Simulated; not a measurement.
# What LDA and r²SCAN cost for WNi6Si8

The system is a supercell of composition WNi6Si8. A run at the r²SCAN level (15 atoms, 4×4×4 k mesh) finished in 26 s, on 4 threads of an Intel Xeon 6975P-C (Granite Rapids). Every run below took under a minute.

Cell: 15 atoms, edges of 6.549, 7.600 and 6.160 Å, angles of 55.7°, 73.4° and 51°, 13.03 Å³ per atom. Single points with forces, computed with an electronic-structure code. Settings: a 4×4×4 k mesh; no spin polarisation. Each run used 4 threads of an Intel Xeon 6975P-C (Granite Rapids).

| Method | Basis | Gap (eV) | Largest force (eV/Å) | Wall time |
| --- | --- | --- | --- | --- |
| LDA | PAW, 420 eV | none | 0.336 | 11 s |
| PBEsol | PAW, 420 eV | none | 0.155 | 9.4 s |
| r²SCAN | PAW, 500 eV | none | 0.198 | 26 s |

No ratio to LDA is drawn for r²SCAN, since the runs differ in settings.

The r²SCAN run was launched with `dft run input.yaml --threads 4 --pin off --max-ram 9420MiB --backend cpu --events-out ev --progress --plain --runs-dir out`.

Each time is the wall time of a single run on a host shared with other jobs, which makes it rough. The times of the program are those of a development build of December 2026. The results hold for the settings shown, and need not be converged.
